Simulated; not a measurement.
# The cost of calculations on CH3FGa

CH3FGa has 6 atoms, and is taken here with a charge of −1 and with spin multiplicity 1. A run at the r²SCAN-D4/def2-SVPD level (105 basis functions) took 2.6 s, on 1 thread of an Intel Xeon Platinum 8259CL (Cascade Lake).

Neighbour distances: Ga–F 1.34 Å, Ga–C 1.34 Å, Ga–H 1.12 to 1.23 Å. Single points, computed with an electronic-structure code. Each run used 1 thread of an Intel Xeon Platinum 8259CL (Cascade Lake).
- r²SCAN-D4 (def2-SVPD, 105 functions; no search from other starts): 2.6 s; energy −2063.02922 hartree, HOMO–LUMO gap 0.80 eV
- HF (STO-3G, 31 functions): 0.44 s; energy −2036.97060 hartree

No ratio is drawn from the two times, since the runs differ in settings. The highest filled level lies above zero in at least one run, where the extra charge is then held only by the finite basis.

The r²SCAN-D4/def2-SVPD run was launched with `dft run input.yaml --threads 1 --pin off --max-ram 2610MiB --events-out events.jsonl --progress --plain --runs-dir runs`.

Each time is the wall time of a single run on a shared host, where other jobs can slow it. The times of the program are those of a development build of December 2026. Unless noted, its times include a search for a lower state from other starts. The results hold for the settings shown, and need not be converged.
